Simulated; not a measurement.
# C4H5BO2: results and run times by method

C4H5BO2 (SMILES OC1=CC(O)=CB1) has 12 atoms, and is taken here as neutral and with spin multiplicity 1. A run at the r²SCAN-D4/def2-SVP level (123 basis functions) needed 1.2 s, on 2 threads of an Intel Xeon 6975P-C (Granite Rapids).

Neighbour distances include: C–O 1.34 to 1.35 Å, C–C 1.34 to 1.48 Å, B–C 1.51 to 1.62 Å, O–H 0.96 to 0.97 Å. Single points, computed with an electronic-structure code. Each one ran with 2 threads of an Intel Xeon 6975P-C (Granite Rapids).

| Method | Basis | Energy (hartree) | HOMO–LUMO gap (eV) | Wall time | Notes |
| --- | --- | --- | --- | --- | --- |
| r²SCAN-D4 | def2-SVP (123 functions) | −330.24933 | 1.73 | 1.2 s | no search from other starts |
| HF | STO-3G (40 functions) | −324.50737 | – | 0.16 s |  |

No ratio is drawn from the two times, since the runs differ in settings.

The r²SCAN-D4/def2-SVP run was launched with `dft run input.yaml --threads 2 --pin off --max-ram 5220MiB --events-out events.jsonl --progress --plain --runs-dir runs`.

Times are wall-clock times, each measured once on a host shared with other jobs, which makes it rough. The times of the program are those of a development build of December 2026. Unless noted, its times include a search for a lower state from other starts. Results belong to these settings; their convergence is not shown here.
